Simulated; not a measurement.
# SiH3SeO: results and run times by method

SiH3SeO has 6 atoms, and is taken here with a charge of −1 and with spin multiplicity 1. A run at the CCSD(T)/def2-TZVPPD level (196 basis functions) finished in 2.2 min, on 2 threads of an Arm Neoverse V1. Every run below took under five minutes.

Neighbour distances: Si–O 1.54 Å, Se–H 1.47 Å. No bond of normal length joins SiO, HSe, H and H, which come within 0.93 Å. Single points, computed with an electronic-structure code. Settings: def2-TZVPPD (196 functions). Each run used 2 threads of an Arm Neoverse V1.

| Method | Energy (hartree) | Correlation energy (hartree) | HOMO–LUMO gap (eV) | Wall time | Notes |
| --- | --- | --- | --- | --- | --- |
| PBE-D4 | −2767.57872 | – | – | 2.9 s |  |
| r²SCAN-D4 | −2768.08123 | – | – | 6.5 s |  |
| B3LYP-D4 | −2768.22882 | – | – | 4.9 s |  |
| PBE0-D4 | −2767.66491 | – | 3.79 | 4.6 s |  |
| ωB97M-V | −2767.96519 | – | – | 16 s |  |
| CCSD(T) | −2766.14063 | −0.72543 | – | 2.2 min | 15 frozen orbitals |

On like hardware and at like settings, r²SCAN-D4 took about 2.2 times as long as PBE-D4, ωB97M-V about 5.3 times and CCSD(T) about 44 times.

The CCSD(T) run was launched with `dft run in.yaml --threads 2 --pin off --events-out ev --progress --plain --max-ram 4352MiB`.

Times are wall-clock times, each measured once on a shared host, where other jobs can slow it. The times of the program are those of a development build of December 2026. Unless noted, its times include a search for a lower state from other starts. The results hold for the settings shown, and need not be converged.
